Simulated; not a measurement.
# The cost of calculations on BNH3F3

BNH3F3 has 8 atoms, and is taken here as neutral and with spin multiplicity 1. A run at the CCSD(T)/def2-TZVPP level (197 basis functions) needed 8.5 s, on 4 threads of an AMD EPYC 9R45 (Zen 5). Every run below took under ten seconds.

Neighbour distances: B–F 1.32 Å, B–N 1.42 Å, F–H 0.94 Å, N–H 1.01 Å. No bond of normal length joins BNH2F2 and HF, which come within 1.83 Å. The geometry need not be a minimum. Single points, run with an electronic-structure code. Each one ran with 4 threads of an AMD EPYC 9R45 (Zen 5).

| Method | Basis | Energy (hartree) | Correlation energy (hartree) | HOMO–LUMO gap (eV) | Wall time | Notes |
| --- | --- | --- | --- | --- | --- | --- |
| LDA | def2-TZVPP (197 functions) | −378.64924 | – | – | 0.35 s |  |
| PBE-D4 | def2-TZVPP (197 functions) | −380.89961 | – | – | 0.55 s |  |
| B97M-V | def2-TZVPP (197 functions) | −381.17969 | – | – | 1.6 s |  |
| r²SCAN-D4 | def2-TZVPP (197 functions) | −381.12038 | – | – | 0.90 s |  |
| HF | STO-3G (28 functions) | −374.08457 | – | – | 0.05 s |  |
| B3LYP-D4 | def2-TZVPP (197 functions) | −381.30515 | – | – | 0.70 s |  |
| PBE0-D4 | def2-TZVPP (197 functions) | −380.90816 | – | 9.85 | 0.70 s |  |
| ωB97M-V | def2-TZVPP (197 functions) | −381.18434 | – | – | 1.7 s |  |
| B2PLYP | def2-TZVPP (197 functions) | −381.06918 | – | – | 1.3 s | 5 frozen orbitals |
| MP2 | def2-QZVPP (375 functions) | −380.74575 | −1.17442 | – | 4.1 s | 5 frozen orbitals |
| RPA@PBE | def2-TZVPP (197 functions) | −381.12816 | −1.62913 | – | 1.2 s | 5 frozen orbitals |
| CCSD(T) | def2-TZVPP (197 functions) | −380.67586 | −1.12193 | – | 8.5 s | 5 frozen orbitals |

With matching settings and hardware, B2PLYP/def2-TZVPP took about 0.79 times as long as B97M-V/def2-TZVPP, RPA@PBE/def2-TZVPP about 0.73 times and CCSD(T)/def2-TZVPP about 5.2 times. A ratio under one can come from fewer iterations or a quieter host. No ratio to B97M-V/def2-TZVPP is drawn for B3LYP-D4/def2-TZVPP, PBE0-D4/def2-TZVPP or MP2/def2-QZVPP, because of different settings or a very short run.

The CCSD(T)/def2-TZVPP run was launched with `dft run in.yaml --threads 4 --pin off --events-out ev --progress --plain --max-ram 9574MiB`.

Each time is the wall time of a single run on a shared host, where other jobs can slow it. The program was a development build of December 2026, and later builds may differ in speed. Unless noted, its times include a search for a lower state from other starts. Results belong to these settings; their convergence is not shown here.
